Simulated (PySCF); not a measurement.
# C6H4ClFS: results and run times by method

C6H4ClFS (SMILES Fc1cc(Cl)ccc1S) has 13 atoms, and is taken here as neutral and with spin multiplicity 1. A run at the B3LYP/def2-SVP level (154 basis functions) needed 20 s in PySCF, on 1 thread of an Arm Neoverse N1. Every run below took under a minute.

Neighbour distances include: C–Cl 1.72 Å, C–S 1.76 Å, C–F 1.35 Å, C–C 1.38 to 1.39 Å. NMR calculation, run with PySCF 2.14.0 (with in-house routines). Settings: pcSseg-1 (187 functions); density fitting; continuum solvent, chloroform. B97-2 took 47 s on 1 thread of an Arm Neoverse N1. Result: mean C shielding 51.7 ppm, mean H shielding 24.98 ppm, HOMO–LUMO gap 5.49 eV.

The geometry is the same as above. Single point, computed with PySCF 2.14.0 (with in-house routines). Settings: def2-SVP (154 functions); density fitting; continuum solvent, chloroform. B3LYP took 20 s on 1 thread of an Arm Neoverse N1. Result: energy −1188.79135 hartree, HOMO–LUMO gap 5.37 eV, dipole 0.59 D.

Each time is the wall time of a single run on a shared host, where other jobs can slow it. Results belong to these settings; their convergence is not shown here.
